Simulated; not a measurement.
# CH2AlCuN at 2 levels of theory: results, times and hardware

CH2AlCuN (SMILES [AlH2][C]#[N+][Cu]) has 6 atoms, and is taken here with a charge of +1 and with spin multiplicity 1. A run at the r²SCAN-D4/def2-SVP level (87 basis functions) finished in 0.82 s, on 2 threads of an Intel Xeon 6975P-C (Granite Rapids).

Neighbour distances: Cu–N 1.87 Å, Al–C 2.08 Å, C–N 1.15 Å, Al–H 1.53 Å. Single points, run with an electronic-structure code. Each one ran with 2 threads of an Intel Xeon 6975P-C (Granite Rapids).
- r²SCAN-D4 (def2-SVP, 87 functions; no search from other starts): 0.82 s; energy −1976.26994 hartree, HOMO–LUMO gap 3.47 eV
- HF (STO-3G, 39 functions): 1.2 s; energy −1951.53137 hartree

No ratio is drawn from the two times, since the runs differ in settings.

The r²SCAN-D4/def2-SVP run was launched with `dft run input.yaml --threads 2 --pin off --max-ram 4350MiB --events-out events.jsonl --progress --plain --runs-dir runs`.

Each time is the wall time of a single run on a shared host, where other jobs can slow it. The times of the program are those of a development build of December 2026. Unless noted, its times include a search for a lower state from other starts. Results belong to these settings; their convergence is not shown here.
